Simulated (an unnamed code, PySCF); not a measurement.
# C4H2N: results and run times by method

C4H2N (SMILES C#CC=C=[N-]) has 7 atoms, and is taken here with a charge of −1 and with spin multiplicity 1. A run at the CCSD(T)/def2-SVPD level (116 basis functions) needed 11 s in the unnamed code, on 2 threads of an Arm Neoverse V1.

Neighbour distances: C–N 1.18 Å, C–C 1.26 to 1.40 Å, C–H 1.09 to 1.10 Å. Single points, computed with the unnamed code. Each run used 2 threads of an Arm Neoverse V1.

| Method | Basis | Energy (hartree) | Correlation energy (hartree) | HOMO–LUMO gap (eV) | Wall time | Notes |
| --- | --- | --- | --- | --- | --- | --- |
| PBE0 | def2-TZVPD (203 functions) | −208.14352 | – | 4.59 | 3.9 s | also forces |
| MP2 | def2-TZVPPD (219 functions) | −207.89998 | −0.81814 | – | 4.2 s | 5 frozen orbitals |
| CCSD(T) | def2-SVPD (116 functions) | −207.60550 | −0.75568 | – | 11 s | 5 frozen orbitals |

No ratio to PBE0/def2-TZVPD is drawn for MP2/def2-TZVPPD or CCSD(T)/def2-SVPD, since the runs differ in settings.

Another geometry was used too. Neighbour distances: C–N 1.17 Å, C–C 1.21 to 1.38 Å, C–H 1.05 to 1.09 Å. Single point, computed with PySCF 2.14.0. Settings: pc-2 (178 functions). G₀W₀@PBE0 result: HOMO–LUMO gap 8.06 eV.

The GW gap is that between quasiparticle levels.

Another geometry was used too. Neighbour distances: C–N 1.17 Å, C–C 1.22 to 1.38 Å, C–H 1.06 to 1.09 Å. Single point, computed with the unnamed code. Settings: def2-SVPD (116 functions); no search from other starts. r²SCAN-D4 took 1.6 s on 2 threads of an Arm Neoverse V1. Result: energy −208.04348 hartree.

The CCSD(T)/def2-SVPD run was launched with `dft run input.yaml --threads 2 --pin off --max-ram 4350MiB --events-out events.jsonl --progress --plain --runs-dir runs`.

Each time is the wall time of a single run on a shared host, where other jobs can slow it. The times of the unnamed code are those of a development build of December 2026. Unless noted, its times include a search for a lower state from other starts. The results hold for the settings shown, and need not be converged.
